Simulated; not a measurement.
Pb2GeS3: results and run times by method

The system is a crystal of composition Pb2GeS3. A run at the r²SCAN level (6 atoms, 8×8×8 k mesh) finished in 21 s, on 2 threads of an Arm Neoverse V2. Every run below took under a minute.

Cell: 6 atoms, space group I4/mmm, edges of 9.217 Å, angles of 154.2°, 154.2° and 36.8°, 24.63 Å³ per atom. Single points with forces, stress and bands on a path, computed with an electronic-structure code. Settings: an 8×8×8 k mesh; no spin polarisation. Each run used 2 threads of an Arm Neoverse V2.

Method  Basis        Gap (eV)  Pressure (GPa)  Largest force (eV/Å)  Wall time
PBE     PAW, 420 eV  0.52      1.1             0.052                 9.4 s
r²SCAN  PAW, 500 eV  0.74      0.0             0.001                 21 s

No ratio is drawn from the two times, since the runs differ in settings.

The r²SCAN run was launched with:
    dft run input.yaml --threads 2 --pin off --max-ram 3686MiB --backend cpu --events-out ev --progress --plain --runs-dir out

Times are wall-clock times, each measured once on a shared host, where other jobs can slow it. The program was a development build of December 2026, and later builds may differ in speed. Gaps are read on the k mesh, which can miss the band edges. The results hold for the settings shown, and need not be converged.
